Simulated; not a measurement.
# MnH2S2 at 3 levels of theory: results, times and hardware

MnH2S2 has 5 atoms, and is taken here with a charge of −1 and with spin multiplicity 5, which need not be its ground state. A run at the PBE0-D4/def2-TZVPD level (158 basis functions) finished in 4.5 s, on 2 threads of an Intel Xeon 6975P-C (Granite Rapids), building on an earlier run.

Neighbour distances: Mn–S 2.25 Å, S–H 1.36 Å. Single points, run with an electronic-structure code. Settings: def2-TZVPD (158 functions); unrestricted; no search from other starts; started from an earlier run. Each one ran with 2 threads of an Intel Xeon 6975P-C (Granite Rapids).
- PBE-D4: 2.8 s; energy −1948.18143 hartree
- r²SCAN-D4: 6.0 s; energy −1948.67986 hartree
- PBE0-D4: 4.5 s; energy −1948.26053 hartree

No ratio to PBE-D4 is drawn for r²SCAN-D4 or PBE0-D4, because of a start from an earlier run. The highest filled level lies above zero in at least one run, where the extra charge is then held only by the finite basis. ⟨S²⟩ of the unrestricted determinant reaches 6.19, against 6.00 for a pure spin state.

The PBE0-D4 run was launched with `dft run in.yaml --threads 2 --pin off --events-out ev --progress --plain --max-ram 4352MiB`.

Each time is the wall time of a single run on a host shared with other jobs, which makes it rough. The program was a development build of December 2026, and later builds may differ in speed. The results hold for the settings shown, and need not be converged.
